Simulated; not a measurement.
What BLYP and PBE0 cost for AlNH6S

AlNH6S has 9 atoms, and is taken here as neutral and with spin multiplicity 1. A geometry optimisation at the PBE0-D4/def2-SVP level (80 basis functions) took 22 s, on 1 thread of an Arm Neoverse V2. Every run below took under a minute.

Neighbour distances at the start: Al–N 1.87 Å, S–H 1.35 to 1.39 Å, Al–H 1.58 Å, N–H 1.02 Å. No bond of normal length joins AlNH4 and H2S, which come within 2.26 Å. Geometry optimisation, computed with an electronic-structure code. Settings: def2-SVP (80 functions). PBE0-D4 took 22 s on 1 thread of an Arm Neoverse V2. Result: energy −698.43927 hartree, dipole 2.45 D.

Neighbour distances at the start: Al–N 1.88 Å, S–H 1.36 to 1.37 Å, Al–H 1.59 Å, N–H 1.02 Å. No bond of normal length joins AlNH4 and H2S, which come within 2.32 Å. Geometry optimisation, run with an electronic-structure code. Settings: def2-SVP (80 functions). BLYP-D4 took 39 s on 2 threads of an Intel Xeon Platinum 8259CL (Cascade Lake). Result: energy −698.77156 hartree, dipole 5.74 D.

The PBE0-D4 run was launched with:
    dft run input.yaml --threads 1 --pin off --max-ram 2048MiB --backend cpu --events-out ev --progress --plain --runs-dir out

Each time is the wall time of a single run on a shared host, where other jobs can slow it. The program was a development build of December 2026, and later builds may differ in speed. Unless noted, its times include a search for a lower state from other starts. The results hold for the settings shown, and need not be converged.
